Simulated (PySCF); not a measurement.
# CF3O at 2 levels of theory: results, times and hardware

CF3O (SMILES [O-]C(F)(F)F) has 5 atoms, and is taken here with a charge of −1 and with spin multiplicity 1. An NMR calculation at the PBE0/pcSseg-1 level (85 basis functions) took 3.9 s in PySCF, on 1 thread of an Intel Xeon Platinum 8259CL (Cascade Lake). Every run below took under a minute.

Neighbour distances: C–F 1.42 Å, C–O 1.22 Å. NMR calculations, run with PySCF 2.14.0 (with in-house routines). Settings: density fitting. Each run used 1 thread of an Intel Xeon Platinum 8259CL (Cascade Lake).
- KT3 (pcSseg-2, 180 functions): 18 s; mean C shielding 54.3 ppm, HOMO–LUMO gap 8.03 eV
- PBE0 (pcSseg-1, 85 functions; continuum solvent, water): 3.9 s; mean C shielding 57.4 ppm, HOMO–LUMO gap 13.38 eV

No cost ratio is given, since the runs differ in settings.

Times are wall-clock times, each measured once on a host shared with other jobs, which makes it rough. Results belong to these settings; their convergence is not shown here.
